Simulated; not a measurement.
# Timings for Pd2Au: PBE, RPA@PBE and more

Pd2Au has 3 atoms, and is taken here with a charge of +1 and with spin multiplicity 3, which need not be its ground state. A run at the RPA@PBE/def2-TZVP level (120 basis functions) needed 12 s, on 4 threads of an Arm Neoverse V1, building on an earlier run. Every run below took under five minutes.

Neighbour distances: Pd–Au 2.59 Å, Pd–Pd 2.49 Å. Single points, run with an electronic-structure code. Settings: def2-TZVP (120 functions); unrestricted; core potential; started from an earlier run. Each one ran with 4 threads of an Arm Neoverse V1.

| Method | Energy (hartree) | Correlation energy (hartree) | Wall time | Notes |
| --- | --- | --- | --- | --- |
| PBE-D4 | −391.38569 | – | 11 s | no search from other starts |
| revPBE-D4 | −391.52072 | – | 12 s | no search from other starts |
| r²SCAN-D4 | −391.44088 | – | 25 s | no search from other starts |
| CAM-B3LYP-D4 | −391.15147 | – | 30 s | no search from other starts |
| LC-ωPBE | −391.32061 | – | 13 s | no search from other starts |
| PBE0-D4 | −391.26223 | – | 66 s |  |
| PBE-QIDH | −390.81370 | – | 11 s | no frozen orbitals; no search from other starts |
| RPA@PBE | −390.36231 | −1.83544 | 12 s | no frozen orbitals; no search from other starts |

No ratio to PBE-D4 is drawn for the higher levels, because of different settings or a start from an earlier run.

The RPA@PBE run was launched with `dft run in.yaml --threads 4 --pin off --events-out ev --progress --plain --max-ram 3916MiB`.

Each time is the wall time of a single run on a shared host, where other jobs can slow it. The times of the program are those of a development build of December 2026. Unless noted, its times include a search for a lower state from other starts. Results belong to these settings; their convergence is not shown here.
